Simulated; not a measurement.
# What PBE and CCSD(T) cost for CaBr2

CaBr2 has 3 atoms, and is taken here as neutral and with spin multiplicity 3, which need not be its ground state. A run at the CCSD(T)/def2-TZVPP level (132 basis functions) took 38 s, on 4 threads of an Arm Neoverse V1, building on an earlier run. Every run below took under a minute.

Neighbour distances: Ca–Br 2.80 Å. Single points, computed with an electronic-structure code. Settings: unrestricted; no search from other starts; started from an earlier run. Each run used 4 threads of an Arm Neoverse V1.

| Method | Basis | Energy (hartree) | Correlation energy (hartree) | Wall time | Notes |
| --- | --- | --- | --- | --- | --- |
| PBE-D4 | def2-TZVP (132 functions) | −5824.94131 | – | 6.0 s |  |
| r²SCAN-D4 | def2-TZVP (132 functions) | −5825.86522 | – | 16 s |  |
| HF | def2-TZVP (132 functions) | −5821.63526 | – | 7.5 s |  |
| B3LYP-D4 | def2-TZVP (132 functions) | −5826.00849 | – | 9.0 s |  |
| HSE06-D4 | def2-TZVP (132 functions) | −5825.15328 | – | 9.0 s |  |
| PBE0-D4 | def2-TZVP (132 functions) | −5825.15073 | – | 13 s |  |
| MP2 | def2-TZVP (132 functions) | −5822.35232 | −0.71705 | 7.5 s | 23 frozen orbitals |
| RPA@PBE | def2-TZVP (132 functions) | −5822.74315 | −1.17966 | 13 s | 23 frozen orbitals |
| CCSD(T) | def2-TZVPP (132 functions) | −5822.40454 | −0.76928 | 38 s | 23 frozen orbitals |

No ratio to PBE-D4/def2-TZVP is drawn for the higher levels, because of different settings or a start from an earlier run.

The CCSD(T)/def2-TZVPP run was launched with `dft run in.yaml --threads 4 --pin off --events-out ev --progress --plain --max-ram 3916MiB`.

Each time is the wall time of a single run on a shared host, where other jobs can slow it. The program was a development build of December 2026, and later builds may differ in speed. The results hold for the settings shown, and need not be converged.
